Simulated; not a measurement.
# What PBEsol and r²SCAN cost for Ti2GeSi

The system is a crystal of composition Ti2GeSi. A relaxation of cell and atoms at the r²SCAN level (16 atoms, 6×6×6 k mesh) finished in 20 min, on 2 threads of an Intel Xeon at 2.5 GHz (Skylake/Cascade Lake).

Starting cell: 16 atoms, space group Pmc2_1, edges of 6.249, 6.249 and 6.594 Å, angles of 90°, 90° and 107.7°, 15.33 Å³ per atom. Relaxation of cell and atoms, computed with an electronic-structure code. Settings: plane waves to 500 eV with PAW; a 6×6×6 k mesh; no spin polarisation. r²SCAN took 20 min on 2 threads of an Intel Xeon at 2.5 GHz (Skylake/Cascade Lake). Result: relaxed volume 15.32 Å³/atom, no gap.

Starting cell: 16 atoms, space group Pmc2_1, edges of 6.220, 6.220 and 6.531 Å, angles of 90°, 90° and 107.6°, 15.05 Å³ per atom. Relaxation of cell and atoms, computed with an electronic-structure code. Settings: plane waves to 420 eV with PAW; a 6×6×6 k mesh; no spin polarisation. PBEsol took 5.5 min on 2 threads of an Arm Neoverse V2. Result: relaxed volume 15.04 Å³/atom, no gap.

The r²SCAN run was launched with `dft run input.yaml --threads 2 --pin off --max-ram 5120MiB --backend cpu --events-out ev --progress --plain --runs-dir out`.

Each time is the wall time of a single run on a shared host, where other jobs can slow it. The times of the program are those of a development build of December 2026. The results hold for the settings shown, and need not be converged.
